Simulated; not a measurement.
# What PBE and HSE06 cost for LuIn3

The system is a crystal of composition LuIn3. A run at the HSE06 level (4 atoms, 6×6×6 k mesh) needed 4.2 min, on 2 threads of an Arm Neoverse N1. Every run below took under five minutes.

Cell: 4 atoms, space group Pm-3m, edges of 4.619 Å, angles of 90°, 24.63 Å³ per atom. Single points with forces and stress, computed with an electronic-structure code. Settings: no spin polarisation. Each run used 2 threads of an Arm Neoverse N1.

| Method | Basis | k mesh | Gap (eV) | Pressure (GPa) | Wall time | Notes |
| --- | --- | --- | --- | --- | --- | --- |
| PBE | PAW, 420 eV | 8×8×8 | none | 0.0 | 9.1 s |  |
| r²SCAN | PAW, 500 eV | 8×8×8 | none | −2.1 | 27 s | also populations and fields on a grid |
| HSE06 | PAW, 420 eV | 6×6×6 | none | −1.3 | 4.2 min | also populations and fields on a grid |

No ratio to PBE is drawn for r²SCAN or HSE06, since the runs differ in settings.

Starting cell: 4 atoms, space group Pm-3m, edges of 4.568 Å, angles of 90°, 23.83 Å³ per atom. Relaxations of cell and atoms, run with an electronic-structure code. Further output: fields on a grid. Settings: an 8×8×8 k mesh; no spin polarisation.

| Method | Basis | Relaxed volume (Å³/atom) | Gap (eV) | Wall time | Hardware |
| --- | --- | --- | --- | --- | --- |
| PBE | PAW, 420 eV | 24.62 | none | 5.2 s | 8 threads, Intel Xeon Platinum 8488C (Sapphire Rapids) |
| r²SCAN | PAW, 500 eV | 23.71 | none | 11 s | 8 threads, Arm Neoverse V2 |

No cost ratio is given, since the runs differ in hardware and settings.

The HSE06 run was launched with `dft run input.yaml --threads 2 --pin off --max-ram 2662MiB --backend cpu --events-out ev --progress --plain --runs-dir out`.

Times are wall-clock times, each measured once on a shared host, where other jobs can slow it. The times of the program are those of a development build of December 2026. Results belong to these settings; their convergence is not shown here.
